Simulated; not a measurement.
# Timings for Se3: PBE, CCSD(T) and more

Se3 has 3 atoms, and is taken here as neutral and with spin multiplicity 1. A run at the CCSD(T)/def2-TZVPP level (144 basis functions) took 11 s, on 4 threads of an Arm Neoverse V1, building on an earlier run. Every run below took under a minute.

Neighbour distances: Se–Se 2.38 Å. Single points, computed with an electronic-structure code. Settings: no search from other starts; started from an earlier run. Each one ran with 4 threads of an Arm Neoverse V1.

| Method | Basis | Energy (hartree) | Correlation energy (hartree) | HOMO–LUMO gap (eV) | Wall time | Notes |
| --- | --- | --- | --- | --- | --- | --- |
| BLYP-D4 | def2-TZVP (144 functions) | −7204.81125 | – | 1.60 | 1.1 s |  |
| PBE-D4 | def2-TZVP (144 functions) | −7203.61662 | – | 1.62 | 1.4 s | also forces |
| r²SCAN-D4 | def2-TZVP (144 functions) | −7204.64659 | – | 1.86 | 2.9 s |  |
| PBE0-D4 | def2-TZVP (144 functions) | −7203.83531 | – | 3.55 | 3.0 s |  |
| r²SCAN0-D4 | def2-TZVP (144 functions) | −7204.62021 | – | 3.69 | 4.2 s |  |
| CCSD(T) | def2-TZVPP (144 functions) | −7200.37366 | −0.83431 | – | 11 s | 27 frozen orbitals |

No ratio to PBE-D4/def2-TZVP is drawn for the higher levels, since the runs differ in settings.

The CCSD(T)/def2-TZVPP run was launched with `dft run in.yaml --threads 4 --pin off --events-out ev --progress --plain --max-ram 3916MiB`.

Times are wall-clock times, each measured once on a host shared with other jobs, which makes it rough. The times of the program are those of a development build of December 2026. The results hold for the settings shown, and need not be converged.
